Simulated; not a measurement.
Timings for CHB2: r²SCAN and PBE0

CHB2 (SMILES b1[b+]c1) has 4 atoms, and is taken here with a charge of +1 and with spin multiplicity 3, which need not be its ground state. A run at the PBE0/def2-TZVPD level (120 basis functions) finished in 8.4 s, on 1 thread of an Arm Neoverse V1.

Neighbour distances: B–C 1.46 Å, B–B 1.51 Å, C–H 1.09 Å. Single point, run with an electronic-structure code. Settings: def2-TZVPD (120 functions); unrestricted. PBE0 took 8.4 s on 1 thread of an Arm Neoverse V1. Result: energy −87.69251 hartree.

Another geometry was used too. Neighbour distances: B–C 1.47 Å, B–B 1.48 Å, C–H 1.08 Å. Single point, computed with an electronic-structure code. Settings: def2-SVP (47 functions); unrestricted; no search from other starts. r²SCAN-D4 took 1.6 s on 1 thread of an Arm Neoverse V1. Result: energy −87.66133 hartree.

⟨S²⟩ of the unrestricted determinant reaches 2.15, against 2.00 for a pure spin state.

The PBE0/def2-TZVPD run was launched with:
    dft run input.yaml --threads 1 --pin off --max-ram 2610MiB --events-out events.jsonl --progress --plain --runs-dir runs

Each time is the wall time of a single run on a shared host, where other jobs can slow it. The times of the program are those of a development build of December 2026. Unless noted, its times include a search for a lower state from other starts. Results belong to these settings; their convergence is not shown here.
